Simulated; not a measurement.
# Timings for BeAlSiH3: HF and r²SCAN

BeAlSiH3 (SMILES [BeH][AlH][SiH]) has 6 atoms, and is taken here as neutral and with spin multiplicity 1. A run at the r²SCAN-D4/def2-SVP level (60 basis functions) finished in 1.1 s, on 2 threads of an Arm Neoverse V1.

Neighbour distances include: Al–Si 2.36 Å, Be–Al 2.26 Å, Si–H 1.54 Å, Al–H 1.68 Å. Single points, computed with an electronic-structure code. Hardware for each run: 2 threads of an Arm Neoverse V1.
- r²SCAN-D4 (def2-SVP, 60 functions; no search from other starts): 1.1 s; energy −548.08297 hartree
- HF (STO-3G, 26 functions): 0.10 s; energy −540.63841 hartree

No cost ratio is given, since the runs differ in settings.

The r²SCAN-D4/def2-SVP run was launched with `dft run input.yaml --threads 2 --pin off --max-ram 4350MiB --events-out events.jsonl --progress --plain --runs-dir runs`.

Times are wall-clock times, each measured once on a host shared with other jobs, which makes it rough. The program was a development build of December 2026, and later builds may differ in speed. Unless noted, its times include a search for a lower state from other starts. Results belong to these settings; their convergence is not shown here.
